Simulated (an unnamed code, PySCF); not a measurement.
C4H4F4S: results and run times by method

C4H4F4S (SMILES FCC(=S)CC(F)(F)F) has 13 atoms, and is taken here as neutral and with spin multiplicity 1. A run at the CCSD(T)/def2-SVP level (150 basis functions) took 65 s in the unnamed code, on 4 threads of an Arm Neoverse V2.

Neighbour distances: C–S 1.62 Å, C–F 1.34 to 1.37 Å, C–C 1.50 to 1.53 Å, C–H 1.09 to 1.10 Å. NMR calculations, computed with PySCF 2.14.0 (with in-house routines). Settings: density fitting.

Method   Basis                      Mean C shielding (ppm)  Mean H shielding (ppm)  HOMO–LUMO gap (eV)  Notes
HCTH407  def2-SVPD (231 functions)  61.0                    26.43                   2.23                continuum solvent, methanol
PBE0     pcSseg-1 (180 functions)   48.7                    26.68                   4.26                also fields on a grid
ωB97X-D  STO-3G (53 functions)      138.7                   29.59                   8.10

No ratio to HCTH407/def2-SVPD is drawn for PBE0/pcSseg-1 or ωB97X-D/STO-3G, since the runs differ in hardware or settings.

Another geometry was used too. Neighbour distances: C–S 1.63 Å, C–F 1.34 to 1.38 Å, C–C 1.51 to 1.52 Å, C–H 1.10 to 1.11 Å. Single points, computed with the unnamed code. Hardware for each run: 4 threads of an Arm Neoverse V2.

Method   Basis                       Energy (hartree)  Correlation energy (hartree)  Wall time  Notes
MP2      def2-TZVPP (346 functions)  −951.12764        −1.80920                      14 s       13 frozen orbitals
CCSD(T)  def2-SVP (150 functions)    −949.99453        −1.48445                      65 s       13 frozen orbitals

No ratio is drawn from the two times, since the runs differ in settings.

Another geometry was used too. Neighbour distances: C–S 1.62 Å, C–F 1.33 to 1.37 Å, C–C 1.50 to 1.53 Å, C–H 1.09 to 1.10 Å. Single point, run with the unnamed code. Settings: def2-SVP (150 functions); no search from other starts. r²SCAN-D4 took 2.4 s on 4 threads of an Arm Neoverse V2. Result: energy −951.55125 hartree.

The CCSD(T)/def2-SVP run was launched with:
    dft run input.yaml --threads 4 --pin off --max-ram 7830MiB --events-out events.jsonl --progress --plain --runs-dir runs

Each time is the wall time of a single run on a shared host, where other jobs can slow it. The unnamed code was a development build of December 2026, and later builds may differ in speed. Unless noted, its times include a search for a lower state from other starts. Results belong to these settings; their convergence is not shown here.
